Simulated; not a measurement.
# CHCl2FGe: results and run times by method

CHCl2FGe has 6 atoms, and is taken here as neutral and with spin multiplicity 1. A run at the CCSD(T)/def2-SVP level (101 basis functions) took 9.3 s, on 1 thread of an Intel Xeon 6975P-C (Granite Rapids).

Neighbour distances include: Ge–Cl 2.20 to 2.67 Å, Ge–C 2.03 Å, C–Cl 1.84 Å, C–F 1.34 Å. Single points, run with an electronic-structure code. Each one ran with 1 thread of an Intel Xeon 6975P-C (Granite Rapids).

| Method | Basis | Energy (hartree) | Correlation energy (hartree) | Wall time | Notes |
| --- | --- | --- | --- | --- | --- |
| MP2 | def2-TZVPP (208 functions) | −3133.37050 | −1.01842 | 6.6 s | 21 frozen orbitals |
| CCSD(T) | def2-SVP (101 functions) | −3132.44078 | −0.84345 | 9.3 s | 21 frozen orbitals |

No ratio is drawn from the two times, since the runs differ in settings.

Another geometry was used too. Neighbour distances include: Ge–Cl 2.16 to 2.51 Å, Ge–C 2.09 Å, C–Cl 1.81 Å, C–F 1.36 Å. Single point, computed with an electronic-structure code. Settings: def2-SVP (101 functions); no search from other starts. r²SCAN-D4 took 1.8 s on 1 thread of an Intel Xeon 6975P-C (Granite Rapids). Result: energy −3135.18509 hartree, HOMO–LUMO gap 3.82 eV.

The CCSD(T)/def2-SVP run was launched with `dft run input.yaml --threads 1 --pin off --max-ram 2610MiB --events-out events.jsonl --progress --plain --runs-dir runs`.

Times are wall-clock times, each measured once on a host shared with other jobs, which makes it rough. The times of the program are those of a development build of December 2026. Unless noted, its times include a search for a lower state from other starts. The results hold for the settings shown, and need not be converged.
